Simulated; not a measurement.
# What PBE and HSE06 cost for B32N31O

The system is a supercell of composition B32N31O with a charge of +1 per cell. A run at the HSE06 level (64 atoms, 1×1×1 shifted k mesh) took 6.8 s, on one NVIDIA GB300 GPU and 8 threads of an Arm Neoverse V2.

Cell: 64 atoms, edges of 7.212 Å, angles of 90°, 5.86 Å³ per atom. Single points with forces, populations and analysis of states, run with an electronic-structure code. Settings: a 1×1×1 shifted k mesh; no spin polarisation; symmetry off.
- LDA (plane waves to 420 eV with PAW): 3.3 s on one NVIDIA H100 GPU and 2 threads of an AMD EPYC 7R13 (Zen 3); gap 5.36 eV, largest force 0.033 eV/Å
- PBE (plane waves to 420 eV with PAW): 3.7 s on one NVIDIA H100 GPU and 2 threads of an AMD EPYC 7R13 (Zen 3); gap 5.48 eV, largest force 0.077 eV/Å
- r²SCAN (plane waves to 500 eV with PAW): 4.7 s on one NVIDIA H100 GPU and 2 threads of an AMD EPYC 7R13 (Zen 3); gap 6.09 eV, largest force 0.119 eV/Å
- HSE06 (plane waves to 420 eV with PAW): 6.8 s on one NVIDIA GB300 GPU and 8 threads of an Arm Neoverse V2; gap 6.95 eV, largest force 0.036 eV/Å
- PBE0 (plane waves to 420 eV with PAW): 13 s on one NVIDIA H100 GPU and 2 threads of an AMD EPYC 7R13 (Zen 3); gap 7.74 eV, largest force 0.038 eV/Å

No ratio to PBE is drawn for r²SCAN, HSE06 or PBE0, because of different hardware or settings or a GPU on a shared host. The gap is 1.47 eV wider with HSE06 than with PBE.

The HSE06 run was launched with `dft run in.yaml --threads 8 --pin off --max-ram 118750MiB --runs-dir r --events-out ev --progress --plain --backend cuda --devices 0,`.

Each time is the wall time of a single run on a shared host, where other jobs can slow it. Other jobs may have used the GPU too. The times of the program are those of a development build of December 2026. Gaps lie between the cell's highest filled and lowest empty level on the k mesh. The 1×1×1 mesh is coarse, and a denser one would cost more. The results hold for the settings shown, and need not be converged.
